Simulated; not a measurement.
# What r²SCAN and CCSD(T) cost for SnSiH2F

SnSiH2F (SMILES F[SiH]=[SnH]) has 5 atoms, and is taken here as neutral and with spin multiplicity 2. A run at the CCSD(T)/def2-SVP level (68 basis functions) took 15 s, on 1 thread of an AMD EPYC 7R43 (Zen 3). Every run below took under a minute.

Neighbour distances: Sn–Si 2.55 Å, Si–F 1.63 Å, Sn–H 1.78 Å, Si–H 1.50 Å. Single points, computed with an electronic-structure code. Settings: unrestricted; core potential. Each one ran with 1 thread of an AMD EPYC 7R43 (Zen 3).

| Method | Basis | Energy (hartree) | Correlation energy (hartree) | Dipole (D) | Wall time | Notes |
| --- | --- | --- | --- | --- | --- | --- |
| PBE0 | def2-TZVPD (157 functions) | −604.68894 | – | 1.54 | 11 s | also forces |
| MP2 | def2-TZVPP (151 functions) | −603.61777 | −0.66402 | – | 10 s | 10 frozen orbitals |
| CCSD(T) | def2-SVP (68 functions) | −603.11261 | −0.40573 | – | 15 s | 10 frozen orbitals |

No ratio to PBE0/def2-TZVPD is drawn for MP2/def2-TZVPP or CCSD(T)/def2-SVP, since the runs differ in settings.

Another geometry was used too. Neighbour distances: Sn–Si 2.48 Å, Si–F 1.63 Å, Sn–H 1.79 Å, Si–H 1.47 Å. Single point, computed with an electronic-structure code. Settings: def2-SVP (68 functions); unrestricted; no search from other starts; core potential. r²SCAN-D4 took 3.3 s on 1 thread of an AMD EPYC 7R43 (Zen 3). Result: energy −604.66896 hartree.

The CCSD(T)/def2-SVP run was launched with `dft run input.yaml --threads 1 --pin off --max-ram 2610MiB --events-out events.jsonl --progress --plain --runs-dir runs`.

Times are wall-clock times, each measured once on a host shared with other jobs, which makes it rough. The program was a development build of December 2026, and later builds may differ in speed. Unless noted, its times include a search for a lower state from other starts. The results hold for the settings shown, and need not be converged.
